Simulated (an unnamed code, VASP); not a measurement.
# Mg7ZnO8 at 2 levels of theory: results, times and hardware

The system is a periodic cell of composition Mg7ZnO8. A run at the HSE06 level (64 atoms, 1×1×1 k mesh) needed 24 min in VASP, with 1 MPI rank on an AMD EPYC 7R43 (Zen 3).

Cell: 64 atoms, space group Pm, edges of 8.442 Å, angles of 90°, 9.40 Å³ per atom. Single points with forces, stress and fields on a grid, computed with VASP 6.6.1. Settings: plane waves to 520 eV with PAW (Mg, O, Zn); no spin polarisation.
- PBEsol (1×1×1 shifted mesh; symmetry off): 25 min with 1 MPI rank on an AMD EPYC 7R13 (Zen 3); gap 4.59 eV, pressure −0.3 GPa, largest force 0.072 eV/Å
- HSE06 (1×1×1 mesh; PRECFOCK = Fast): 24 min with 1 MPI rank on an AMD EPYC 7R43 (Zen 3); gap 5.46 eV, pressure −1.4 GPa, largest force 0.117 eV/Å

No ratio is drawn from the two times, since the runs differ in hardware and settings. The time of HSE06 includes a first step with PBE, which took 6.2 min. A busy host probably lengthened the run of HSE06.

The cell is the same as above. Single point with forces, populations and analysis of states, computed with the unnamed code. Settings: plane waves to 420 eV with PAW; a 1×1×1 k mesh; no spin polarisation. HSE06 result: gap 5.50 eV, largest force 0.073 eV/Å.

Each step of the HSE06 (VASP) run was launched with `mpirun -np 1 vasp_gam > vasp.out`.

Each time is the wall time of a single run on a shared host, where other jobs can slow it. The unnamed code was a development build of December 2026. Gaps are read on the k mesh, which can miss the band edges. The 1×1×1 mesh is coarse, and a denser one would cost more. Results belong to these settings; their convergence is not shown here.
